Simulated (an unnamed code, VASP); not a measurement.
What PBE and r²SCAN cost for Hf3Cu4Si4

The system is a crystal of composition Hf3Cu4Si4. A run at the r²SCAN level (11 atoms, 6×6×6 k mesh) took 24 min in VASP, with 1 MPI rank on an AMD EPYC (Zen 5).

Starting cell: 11 atoms, space group Immm, edges of 7.456 Å, angles of 149.8°, 129.8° and 59.7°, 14.46 Å³ per atom. Relaxation of cell and atoms, run with the unnamed code. Settings: plane waves to 420 eV with PAW; a 10×10×10 k mesh; no spin polarisation; PBE. Result: relaxed volume 14.84 Å³/atom, no gap.

Another cell: 11 atoms, space group Immm, edges of 3.970, 6.316 and 7.575 Å, angles of 114.6°, 105.2° and 90°, 15.03 Å³ per atom. Single point with forces and stress, computed with VASP 6.6.1. Settings: plane waves to 520 eV with PAW (Cu, Hf_pv, Si); a 6×6×6 k mesh; no spin polarisation. r²SCAN took 24 min with 1 MPI rank on an AMD EPYC (Zen 5). Result: no gap, pressure −5.0 GPa, largest force 1.239 eV/Å.

The forces show that the atoms are well away from equilibrium. The time of r²SCAN includes a first step with PBE, which took 6.3 min.

Each step of the r²SCAN run was launched with:
    mpirun -np 1 vasp_std > vasp.out

Times are wall-clock times, each measured once on a shared host, where other jobs can slow it. The results hold for the settings shown, and need not be converged.
